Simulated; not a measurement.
# Sn5: results and run times by method

Sn5 has 5 atoms, and is taken here with a charge of +1 and with spin multiplicity 2. A run at the CCSD(T)/def2-SVP level (130 basis functions) took 3.7 min, on 4 threads of an Arm Neoverse V1, building on an earlier run. Every run below took under five minutes.

Neighbour distances: Sn–Sn 2.82 to 2.98 Å. Single points, computed with an electronic-structure code. Settings: unrestricted; no search from other starts. Each one ran with 4 threads of an Arm Neoverse V1.

| Method | Basis | Energy (hartree) | Correlation energy (hartree) | Wall time | Notes |
| --- | --- | --- | --- | --- | --- |
| BLYP-D4 | def2-TZVP (250 functions) | −1071.22374 | – | 9.0 s | core potential; started from an earlier run |
| PBE-D4 | def2-TZVP (250 functions) | −1071.45699 | – | 9.0 s | core potential; started from an earlier run; also forces |
| r²SCAN-D4 | def2-TZVP (250 functions) | −1071.83401 | – | 21 s | core potential; started from an earlier run |
| HF | STO-3G (135 functions) | −29816.41607 | – | 32 s |  |
| PBE0-D4 | def2-TZVP (250 functions) | −1071.47264 | – | 33 s | core potential; started from an earlier run |
| MP2 | def2-TZVP (250 functions) | −1068.19840 | −1.54323 | 35 s | 20 frozen orbitals; core potential; started from an earlier run |
| CCSD(T) | def2-SVP (130 functions) | −1067.15888 | −0.53452 | 3.7 min | 20 frozen orbitals; core potential; started from an earlier run |

No ratio to PBE-D4/def2-TZVP is drawn for the higher levels, since the runs differ in settings. ⟨S²⟩ of the unrestricted determinant reaches 2.03, against 0.75 for a pure spin state.

The CCSD(T)/def2-SVP run was launched with `dft run in.yaml --threads 4 --pin off --events-out ev --progress --plain --max-ram 4787MiB`.

Each time is the wall time of a single run on a shared host, where other jobs can slow it. The times of the program are those of a development build of December 2026. Results belong to these settings; their convergence is not shown here.
